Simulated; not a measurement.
Ge2H2 at 13 levels of theory: results, times and hardware

Ge2H2 has 4 atoms, and is taken here with a charge of +1 and with spin multiplicity 2. A run at the CCSDT(Q)/cc-pVDZ level (64 basis functions) took 38 s, on 1 thread of an Arm Neoverse V2.

Neighbour distances: Ge–Ge 2.29 Å, Ge–H 1.54 Å. Single points, run with an electronic-structure code. Settings: cc-pVDZ (64 functions). Each run used 1 thread of an Arm Neoverse V2.

Method    Energy (hartree)  Correlation energy (hartree)  Wall time  Notes
PBE       −4154.17258       –                             4.3 s      unrestricted
r²SCAN    −4154.77400       –                             15 s       unrestricted; also forces
HF        −4151.52809       –                             4.2 s      unrestricted
B3LYP     −4154.89947       –                             3.8 s      unrestricted
BHLYP     −4154.76763       –                             3.5 s      unrestricted
ωB97X-V   −4154.41225       –                             12 s       unrestricted
B2PLYP    −4153.96633       –                             5.5 s      28 frozen orbitals; unrestricted
MP2       −4151.65627       −0.13030                      13 s       28 frozen orbitals; restricted open-shell
RPA@PBE   −4151.77287       −0.28298                      8.0 s      28 frozen orbitals; unrestricted
BCCD      −4151.69210       −0.16401                      21 s       28 frozen orbitals; unrestricted
CCSD(T)   −4151.69714       −0.16905                      25 s       28 frozen orbitals; unrestricted; also forces
CCSDT     −4151.69829       −0.17231                      22 s       28 frozen orbitals; restricted open-shell
CCSDT(Q)  −4151.69860       −0.17050                      38 s       28 frozen orbitals; unrestricted

No ratio to PBE is drawn for the higher levels, because of different settings or searches for a lower state. CCSDT(Q) lies 1.46 millihartree below CCSD(T).

The CCSDT(Q) run was launched with:
    dft run in.yaml --threads 1 --pin off --events-out ev --progress --plain --max-ram 2393MiB

Each time is the wall time of a single run on a shared host, where other jobs can slow it. The program was a development build of December 2026, and later builds may differ in speed. Unless noted, its times include a search for a lower state from other starts. Results belong to these settings; their convergence is not shown here.
